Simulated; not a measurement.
CH6B2N at 2 levels of theory: results, times and hardware

CH6B2N (SMILES CBB=[NH2+]) has 10 atoms, and is taken here with a charge of +1 and with spin multiplicity 1. A run at the r²SCAN-D4/def2-SVP level (86 basis functions) took 0.68 s, on 2 threads of an Intel Xeon 6975P-C (Granite Rapids).

Neighbour distances include: B–N 1.31 Å, B–C 1.55 Å, B–B 1.60 Å, N–H 1.02 Å. Single points, run with an electronic-structure code. Each one ran with 2 threads of an Intel Xeon 6975P-C (Granite Rapids).

Method     Basis                    Energy (hartree)  HOMO–LUMO gap (eV)  Wall time  Notes
r²SCAN-D4  def2-SVP (86 functions)  −145.68010        4.32                0.68 s     no search from other starts
HF         STO-3G (26 functions)    −143.18818        –                   0.08 s

No cost ratio is given, since the runs differ in settings.

The r²SCAN-D4/def2-SVP run was launched with:
    dft run input.yaml --threads 2 --pin off --max-ram 4350MiB --events-out events.jsonl --progress --plain --runs-dir runs

Times are wall-clock times, each measured once on a host shared with other jobs, which makes it rough. The program was a development build of December 2026, and later builds may differ in speed. Unless noted, its times include a search for a lower state from other starts. The results hold for the settings shown, and need not be converged.
